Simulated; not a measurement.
# Cu4Bi2S at 2 levels of theory: results, times and hardware

The system is a crystal of composition Cu4Bi2S. A run at the r²SCAN level (7 atoms, 6×6×6 k mesh) took 33 s, on 1 thread of an Arm Neoverse V1.

Cell: 7 atoms, space group F-43m, edges of 5.890 Å, angles of 60°, 20.64 Å³ per atom. Single points with forces and stress, run with an electronic-structure code. Settings: no spin polarisation. Each one ran with 1 thread of an Arm Neoverse V1.
- PBE (plane waves to 420 eV with PAW; 4×4×4 mesh): 7.6 s; no gap, pressure 0.1 GPa, largest force 0.024 eV/Å
- r²SCAN (plane waves to 500 eV with PAW; 6×6×6 mesh): 33 s; no gap, pressure −1.9 GPa, largest force 0.206 eV/Å

No cost ratio is given, since the runs differ in settings.

The r²SCAN run was launched with `dft run input.yaml --threads 1 --pin off --max-ram 2560MiB --backend cpu --events-out ev --progress --plain --runs-dir out`.

Times are wall-clock times, each measured once on a shared host, where other jobs can slow it. The times of the program are those of a development build of December 2026. The results hold for the settings shown, and need not be converged.
